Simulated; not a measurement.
# C24H14O6 at 3 levels of theory: results, times and hardware

C24H14O6 (SMILES c1coc(-c2ccc(-c3ccc(-c4ccc(-c5ccc(-c6ccco6)o5)o4)o3)o2)c1) has 44 atoms, and is taken here as neutral and with spin multiplicity 1. A run at the PBE0-D4/def2-TZVP level (1014 basis functions) finished in 8.5 s, on one NVIDIA H100 GPU and 2 threads of an AMD EPYC 7R13 (Zen 3), building on an earlier run. Every run below took under ten seconds.

Neighbour distances: C–O 1.36 Å, C–C 1.37 to 1.43 Å, C–H 1.09 Å. Single points, computed with an electronic-structure code. Settings: def2-TZVP (1014 functions); no search from other starts; density fitting; started from an earlier run. Hardware for each run: one NVIDIA H100 GPU and 2 threads of an AMD EPYC 7R13 (Zen 3).
- PBE-D4 (also forces): 8.1 s; energy −1373.21247 hartree, HOMO–LUMO gap 1.81 eV, dipole 0.82 D
- r²SCAN-D4: 6.5 s; energy −1374.04627 hartree, HOMO–LUMO gap 1.91 eV
- PBE0-D4 (also forces): 8.5 s; energy −1373.23996 hartree, HOMO–LUMO gap 3.12 eV, dipole 0.94 D

No ratio to PBE-D4 is drawn for r²SCAN-D4 or PBE0-D4, because of different settings or a start from an earlier run.

The PBE0-D4 run was launched with `dft run in.yaml --threads 2 --pin off --events-out ev --progress --plain --max-ram 20480MiB --backend cuda --devices 0, --max-vram 18GiB`.

Times are wall-clock times, each measured once on a shared host, where other jobs can slow it. Other jobs may have used the GPU too. The times of the program are those of a development build of December 2026. The results hold for the settings shown, and need not be converged.
